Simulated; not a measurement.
What HF and r²SCAN cost for C3H3KO

C3H3KO has 8 atoms, and is taken here as neutral and with spin multiplicity 1. A run at the r²SCAN-D4/def2-SVP level (95 basis functions) took 2.9 s, on 2 threads of an Intel Xeon at 2.5 GHz (Skylake/Cascade Lake). Every run below took under ten seconds.

Neighbour distances include: K–O 2.13 Å, K–C 2.90 to 3.24 Å, C–O 1.36 Å, C–C 1.20 to 1.46 Å. Single points, computed with an electronic-structure code. Each one ran with 2 threads of an Intel Xeon at 2.5 GHz (Skylake/Cascade Lake).

Method     Basis                    Energy (hartree)  HOMO–LUMO gap (eV)  Wall time  Notes
r²SCAN-D4  def2-SVP (95 functions)  −790.83542        2.89                2.9 s      no search from other starts
HF         STO-3G (36 functions)    −780.74047        –                   0.45 s

No ratio is drawn from the two times, since the runs differ in settings.

The r²SCAN-D4/def2-SVP run was launched with:
    dft run input.yaml --threads 2 --pin off --max-ram 4350MiB --events-out events.jsonl --progress --plain --runs-dir runs

Times are wall-clock times, each measured once on a host shared with other jobs, which makes it rough. The program was a development build of December 2026, and later builds may differ in speed. Unless noted, its times include a search for a lower state from other starts. Results belong to these settings; their convergence is not shown here.
